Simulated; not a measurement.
How long does r²SCAN take for CH2NaO?

CH2NaO has 5 atoms, and is taken here with a charge of −1 and with spin multiplicity 1. A run at the r²SCAN-D4/def2-SVPD level (77 basis functions) took 7.5 s, on 1 thread of an Intel Xeon at 2.5 GHz (Skylake/Cascade Lake).

Neighbour distances: Na–C 2.39 Å, C–O 1.17 Å, Na–H 1.63 to 2.32 Å. Single points, run with an electronic-structure code. Hardware for each run: 1 thread of an Intel Xeon at 2.5 GHz (Skylake/Cascade Lake).

Method     Basis                     Energy (hartree)  Wall time  Notes
r²SCAN-D4  def2-SVPD (77 functions)  −276.51491        7.5 s      no search from other starts
HF         STO-3G (21 functions)     −271.87513        0.90 s

No cost ratio is given, since the runs differ in settings. A busy host probably lengthened the run of r²SCAN-D4/def2-SVPD.

The r²SCAN-D4/def2-SVPD run was launched with:
    dft run input.yaml --threads 1 --pin off --max-ram 2610MiB --events-out events.jsonl --progress --plain --runs-dir runs

Times are wall-clock times, each measured once on a host shared with other jobs, which makes it rough. The program was a development build of December 2026, and later builds may differ in speed. Unless noted, its times include a search for a lower state from other starts. Results belong to these settings; their convergence is not shown here.
